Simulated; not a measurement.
# The cost of calculations on C2H3LiMgSi

C2H3LiMgSi has 8 atoms, and is taken here as neutral and with spin multiplicity 1. A run at the r²SCAN-D4/def2-SVP level (88 basis functions) finished in 2.0 s, on 2 threads of an Intel Xeon Platinum 8259CL (Cascade Lake).

Neighbour distances include: Mg–Si 2.51 Å, Si–C 1.83 Å, Li–Si 2.71 Å, C–C 1.31 Å. Single points, run with an electronic-structure code. Hardware for each run: 2 threads of an Intel Xeon Platinum 8259CL (Cascade Lake).
- r²SCAN-D4 (def2-SVP, 88 functions; no search from other starts): 2.0 s; energy −574.57354 hartree
- HF (STO-3G, 36 functions): 0.28 s; energy −566.37993 hartree

No cost ratio is given, since the runs differ in settings.

The r²SCAN-D4/def2-SVP run was launched with `dft run input.yaml --threads 2 --pin off --max-ram 4350MiB --events-out events.jsonl --progress --plain --runs-dir runs`.

Each time is the wall time of a single run on a shared host, where other jobs can slow it. The program was a development build of December 2026, and later builds may differ in speed. Unless noted, its times include a search for a lower state from other starts. Results belong to these settings; their convergence is not shown here.
